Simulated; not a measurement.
# How long does PBE0 take for C2H7GaO?

C2H7GaO has 11 atoms, and is taken here with a charge of +1 and with spin multiplicity 2. A run at the PBE0-D4/def2-TZVP level (183 basis functions) needed 30 s, on 4 threads of an Intel Xeon at 2.5 GHz, building on an earlier run. Every run below took under a minute.

Neighbour distances include: Ga–O 1.79 Å, C–O 1.41 Å, C–C 1.52 Å, Ga–H 1.55 to 1.56 Å. Single points, run with an electronic-structure code. Settings: def2-TZVP (183 functions); unrestricted; no search from other starts; started from an earlier run. Each one ran with 4 threads of an Intel Xeon at 2.5 GHz.

| Method | Energy (hartree) | Wall time |
| --- | --- | --- |
| PBE-D4 | −2079.72745 | 15 s |
| r²SCAN-D4 | −2080.10951 | 29 s |
| PBE0-D4 | −2079.77242 | 30 s |

No ratio to PBE-D4 is drawn for r²SCAN-D4 or PBE0-D4, because of a start from an earlier run.

The PBE0-D4 run was launched with `dft run in.yaml --threads 4 --pin off --events-out ev --progress --plain --max-ram 3916MiB`.

Each time is the wall time of a single run on a shared host, where other jobs can slow it. The times of the program are those of a development build of December 2026. Results belong to these settings; their convergence is not shown here.
